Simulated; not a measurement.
# How long does CCSD(T) take for C5H12Ge?

C5H12Ge (SMILES C=C[CH]([GeH3])CC) has 18 atoms, and is taken here as neutral and with spin multiplicity 1. A run at the CCSD(T)/def2-SVP level (162 basis functions) finished in 92 s, on 2 threads of an Arm Neoverse V2.

Neighbour distances: Ge–C 1.99 Å, C–C 1.34 to 1.54 Å, Ge–H 1.54 to 1.55 Å, C–H 1.09 to 1.11 Å. Single points, computed with an electronic-structure code. Each one ran with 2 threads of an Arm Neoverse V2.
- MP2 (def2-TZVPP, 371 functions; 14 frozen orbitals): 20 s; energy −2272.85640 hartree, correlation energy −1.12303 hartree
- CCSD(T) (def2-SVP, 162 functions; 14 frozen orbitals): 92 s; energy −2272.30419 hartree, correlation energy −1.04622 hartree

No ratio is drawn from the two times, since the runs differ in settings.

Another geometry was used too. Neighbour distances: Ge–C 2.00 Å, C–C 1.32 to 1.53 Å, Ge–H 1.50 Å, C–H 1.08 to 1.09 Å. Single point, computed with an electronic-structure code. Settings: def2-SVP (162 functions); no search from other starts. r²SCAN-D4 took 5.1 s on 2 threads of an Arm Neoverse V2. Result: energy −2274.18581 hartree, HOMO–LUMO gap 5.60 eV.

The CCSD(T)/def2-SVP run was launched with `dft run input.yaml --threads 2 --pin off --max-ram 5220MiB --events-out events.jsonl --progress --plain --runs-dir runs`.

Times are wall-clock times, each measured once on a host shared with other jobs, which makes it rough. The program was a development build of December 2026, and later builds may differ in speed. Unless noted, its times include a search for a lower state from other starts. Results belong to these settings; their convergence is not shown here.
